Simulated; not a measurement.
What PBE and HSE06 cost for Sn23CO48

The system is a supercell of composition Sn23CO48. A run at the HSE06 level (72 atoms, 1×1×1 k mesh) finished in 76 s, on 8 threads of an Intel Xeon Platinum 8488C (Sapphire Rapids), building on an earlier run.

Cell: 72 atoms, edges of 9.655, 9.655 and 9.714 Å, angles of 90°, 12.58 Å³ per atom. Single points with forces, run with an electronic-structure code. Settings: a 1×1×1 k mesh; no spin polarisation. Each run used 8 threads of an Intel Xeon Platinum 8488C (Sapphire Rapids).

Method  Basis                         Gap (eV)  Largest force (eV/Å)  Wall time  Notes
PBE     PAW (an earlier set), 420 eV  0.47      0.014                 2.3 s      started from an earlier run
r²SCAN  PAW (an earlier set), 500 eV  0.97      0.516                 9.0 s
HSE06   PAW (an earlier set), 420 eV  1.95      0.831                 76 s       started from an earlier run; also populations and analysis of states

No ratio to PBE is drawn for r²SCAN or HSE06, since the runs differ in settings. From PBE to HSE06 the gap goes from 0.47 to 1.95 eV.

The HSE06 run was launched with:
    dft run input.yaml --threads 8 --pin off --max-ram 19783MiB --backend cpu --events-out ev --progress --plain --runs-dir out

Times are wall-clock times, each measured once on a shared host, where other jobs can slow it. The program was a development build of December 2026, and later builds may differ in speed. Gaps lie between the cell's highest filled and lowest empty level on the k mesh. The results hold for the settings shown, and need not be converged.
